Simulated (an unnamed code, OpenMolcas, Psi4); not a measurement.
What PBE and CCSD(T) cost for CHFGaN

CHFGaN has 5 atoms, and is taken here with a charge of +1 and with spin multiplicity 2. A run at the CCSD(T)/cc-pVDZ level (74 basis functions) took 1.8 min in the unnamed code, on 1 thread of an Arm Neoverse V2. Every run below took under five minutes.

Neighbour distances: Ga–F 1.74 Å, Ga–C 1.93 Å, C–N 1.15 Å, Ga–H 1.54 Å. Single points, run with the unnamed code. Settings: cc-pVDZ (74 functions); unrestricted. Each run used 1 thread of an Arm Neoverse V2.

Method    Energy (hartree)  Correlation energy (hartree)  Wall time  Notes
PBE       −2117.22275       –                             12 s
revPBE    −2117.52557       –                             14 s
r²SCAN    −2117.60478       –                             34 s
HF        −2115.18073       –                             17 s
B3LYP     −2117.74943       –                             20 s
HSE06     −2117.23038       –                             24 s
ωB97M-V   −2117.53538       –                             1.9 min
PBE-QIDH  −2116.75972       –                             31 s       12 frozen orbitals
MP2       −2115.66007       −0.47934                      20 s       12 frozen orbitals
RPA@PBE   −2115.95495       −0.89914                      20 s       12 frozen orbitals
CCSD(T)   −2115.70799       −0.52726                      1.8 min    12 frozen orbitals

No ratio to PBE is drawn for the higher levels, because of different settings or searches for a lower state. MP2 gives 91 % of the correlation energy of CCSD(T).

The geometry is the same as above. Single points, computed with Psi4 1.11. Settings: cc-pVDZ (74 functions); unrestricted.

Method  Energy (hartree)  Correlation energy (hartree)  Notes
PBE     −2117.22275       –                             also forces
r²SCAN  −2117.60474       –                             also forces
HF      −2115.16736       –                             also forces
PBE0    −2117.23814       –
B2PLYP  −2117.12275       –                             12 frozen orbitals; density fitting for correlation
MP2     −2115.64695       −0.47959                      12 frozen orbitals
MP3     −2115.65960       −0.49224                      12 frozen orbitals
CCSD    −2115.69658       −0.52922                      12 frozen orbitals

⟨S²⟩ of the unrestricted determinant reaches 1.08, against 0.75 for a pure spin state. MP2 gives 91 % of the correlation energy of CCSD. The T1 diagnostic reaches 0.082, so coupled cluster is less dependable here than usual.

The geometry is the same as above. Single points, computed with OpenMolcas 26.06. Settings: cc-pVDZ (74 functions). Each run used 1 thread of an Intel Xeon Platinum 8259CL (Cascade Lake).

Method   Energy (hartree)  Notes
PBE      −2117.22275       unrestricted
r²SCAN   −2117.60470       unrestricted
HF       −2115.18073       unrestricted
B3LYP    −2117.74943       unrestricted
CCSD(T)  −2115.70797       12 frozen orbitals; restricted open-shell

The CCSD(T) (unnamed code) run was launched with:
    dft run molecule.yaml --threads 1 --pin off --max-ram 3480MiB --events-out events.jsonl --progress --plain --runs-dir runs

Times are wall-clock times, each measured once on a shared host, where other jobs can slow it. The times of the unnamed code are those of a development build of December 2026. Unless noted, its times include a search for a lower state from other starts. The results hold for the settings shown, and need not be converged.
